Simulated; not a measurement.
# What PBE and CCSD(T) cost for LiPt3

LiPt3 has 4 atoms, and is taken here as neutral and with spin multiplicity 4, which need not be its ground state. A run at the CCSD(T)/def2-SVP level (105 basis functions) needed 4.9 min, on 4 threads of an Arm Neoverse V1, building on an earlier run. Every run below took under ten minutes.

Neighbour distances: Pt–Pt 2.53 to 2.58 Å, Li–Pt 2.51 to 2.53 Å. Single points, computed with an electronic-structure code. Settings: unrestricted; no search from other starts; core potential; started from an earlier run. Each one ran with 4 threads of an Arm Neoverse V1.

| Method | Basis | Energy (hartree) | Correlation energy (hartree) | Wall time | Notes |
| --- | --- | --- | --- | --- | --- |
| LDA | def2-TZVP (134 functions) | −364.98177 | – | 7.0 s |  |
| PBE-D4 | def2-TZVP (134 functions) | −365.73231 | – | 11 s |  |
| r²SCAN-D4 | def2-TZVP (134 functions) | −365.75508 | – | 14 s |  |
| B3LYP-D4 | def2-TZVP (134 functions) | −365.72910 | – | 14 s |  |
| HSE06-D4 | def2-TZVP (134 functions) | −365.54119 | – | 14 s |  |
| PBE0-D4 | def2-TZVP (134 functions) | −365.54170 | – | 13 s |  |
| B2PLYP | def2-TZVP (134 functions) | −365.00568 | – | 15 s | no frozen orbitals |
| MP2 | def2-TZVP (134 functions) | −364.08294 | −1.37046 | 7.5 s | no frozen orbitals |
| RPA@PBE | def2-TZVP (134 functions) | −364.43169 | −1.85461 | 10 s | no frozen orbitals |
| CCSD(T) | def2-SVP (105 functions) | −363.74435 | −1.06485 | 4.9 min | no frozen orbitals |

No ratio to PBE-D4/def2-TZVP is drawn for the higher levels, because of different settings or a start from an earlier run. ⟨S²⟩ of the unrestricted determinant reaches 3.94, against 3.75 for a pure spin state. The T1 diagnostic reaches 0.058, so coupled cluster is less dependable here than usual.

The CCSD(T)/def2-SVP run was launched with `dft run in.yaml --threads 4 --pin off --events-out ev --progress --plain --max-ram 3916MiB`.

Each time is the wall time of a single run on a host shared with other jobs, which makes it rough. The program was a development build of December 2026, and later builds may differ in speed. Results belong to these settings; their convergence is not shown here.
